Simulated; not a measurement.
# Timings for Zr27C5NH5O54: PBE, HSE06 and more

The system is a slab of composition Zr27C5NH5O54. A run at the HSE06-D3(BJ) level (92 atoms, 1×1×1 k mesh) needed 18 s, on one NVIDIA H100 GPU and 4 threads of an AMD EPYC 7R13 (Zen 3). Every run below took under a minute.

Cell: 92 atoms, edges of 10.798, 10.798 and 22.847 Å, angles of 90°, 90° and 60°. Single points, computed with an electronic-structure code. Settings: a 1×1×1 k mesh; no spin polarisation. Hardware for each run: one NVIDIA H100 GPU and 4 threads of an AMD EPYC 7R13 (Zen 3).
- PBE (plane waves to 420 eV with PAW; also forces): 5.9 s; gap 3.42 eV, largest force 0.669 eV/Å
- r²SCAN (plane waves to 500 eV with PAW; also forces): 7.7 s; gap 3.87 eV, largest force 0.623 eV/Å
- HSE06-D3(BJ) (plane waves to 420 eV with PAW): 18 s; gap 4.94 eV

No ratio to PBE is drawn for r²SCAN or HSE06-D3(BJ), since the runs differ in settings. From PBE to HSE06-D3(BJ) the gap goes from 3.42 to 4.94 eV. The forces show that the atoms are well away from equilibrium.

Each time is the wall time of a single run on a host shared with other jobs, which makes it rough. Other jobs may have used the GPU too. The times of the program are those of a development build of December 2026. Gaps lie between the cell's highest filled and lowest empty level on the k mesh. Results belong to these settings; their convergence is not shown here.
